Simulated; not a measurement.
# Be2PtCu at 2 levels of theory: results, times and hardware

The system is a crystal of composition Be2PtCu. A relaxation of cell and atoms at the r²SCAN level (4 atoms, 14×14×14 k mesh) took 34 s, on 1 thread of an Arm Neoverse V2. Every run below took under a minute.

Starting cell: 4 atoms, space group Fm-3m, edges of 3.931 Å, angles of 60°, 10.74 Å³ per atom. Relaxations of cell and atoms, run with an electronic-structure code. Settings: a 14×14×14 k mesh; no spin polarisation.

| Method | Basis | Relaxed volume (Å³/atom) | Gap (eV) | Wall time | Hardware |
| --- | --- | --- | --- | --- | --- |
| PBE | PAW, 420 eV | 10.78 | none | 32 s | 1 thread, Arm Neoverse N1 |
| r²SCAN | PAW, 500 eV | 10.57 | none | 34 s | 1 thread, Arm Neoverse V2 |

No ratio is drawn from the two times, since the runs differ in hardware and settings.

The r²SCAN run was launched with `dft run input.yaml --threads 1 --pin off --max-ram 2560MiB --backend cpu --events-out ev --progress --plain --runs-dir out`.

Times are wall-clock times, each measured once on a shared host, where other jobs can slow it. The program was a development build of December 2026, and later builds may differ in speed. Results belong to these settings; their convergence is not shown here.
